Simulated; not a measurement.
# PtI2: results and run times by method

PtI2 has 3 atoms, and is taken here as neutral and with spin multiplicity 1. A run at the MP2/def2-TZVP level (140 basis functions) took 3.4 s, on 4 threads of an Arm Neoverse V2, building on an earlier run. Every run below took under a minute.

Neighbour distances: Pt–I 2.46 Å. Single points, run with an electronic-structure code. Settings: def2-TZVP (140 functions); no search from other starts; core potential; started from an earlier run. Each run used 4 threads of an Arm Neoverse V2.

| Method | Energy (hartree) | Correlation energy (hartree) | HOMO–LUMO gap (eV) | Wall time | Notes |
| --- | --- | --- | --- | --- | --- |
| LDA | −713.82252 | – | – | 2.1 s |  |
| PBE-D4 | −714.83986 | – | – | 4.2 s | also forces |
| r²SCAN-D4 | −715.09025 | – | – | 10 s |  |
| B3LYP-D4 | −715.03904 | – | 0.91 | 7.0 s |  |
| HSE06-D4 | −714.81680 | – | 0.52 | 6.0 s |  |
| PBE0-D4 | −714.81930 | – | 1.26 | 7.5 s |  |
| MP2 | −713.17771 | −1.42000 | – | 3.4 s | 8 frozen orbitals |

No ratio to PBE-D4 is drawn for the higher levels, since the runs differ in settings.

The MP2 run was launched with `dft run in.yaml --threads 4 --pin off --events-out ev --progress --plain --max-ram 3916MiB`.

Times are wall-clock times, each measured once on a shared host, where other jobs can slow it. The program was a development build of December 2026, and later builds may differ in speed. Results belong to these settings; their convergence is not shown here.
